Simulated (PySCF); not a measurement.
What r²SCAN and PBE0 cost for CClF3Mg

CClF3Mg has 6 atoms, and is taken here with a charge of +2 and with spin multiplicity 1. A run at the PBE0-D3(BJ)/def2-TZVP level (193 basis functions) needed 6.0 s in PySCF, on 1 thread of an Intel Xeon Platinum 8259CL (Cascade Lake).

Neighbour distances: Mg–Cl 2.15 Å, C–F 1.23 Å. No bond of normal length joins CF3 and MgCl, which come within 92.84 Å. Single points, computed with PySCF 2.14.0 (with in-house routines). Settings: def2-TZVP (193 functions); density fitting. Each run used 1 thread of an Intel Xeon Platinum 8259CL (Cascade Lake).

Method         Energy (hartree)  HOMO–LUMO gap (eV)  Wall time
r²SCAN-D3(BJ)  −997.23992        1.50                14 s
HF             −994.86759        9.53                2.9 s
PBE0-D3(BJ)    −996.85266        3.48                6.0 s

No ratio to r²SCAN-D3(BJ) is drawn for PBE0-D3(BJ), since the runs differ in settings.

Times are wall-clock times, each measured once on a shared host, where other jobs can slow it. The results hold for the settings shown, and need not be converged.
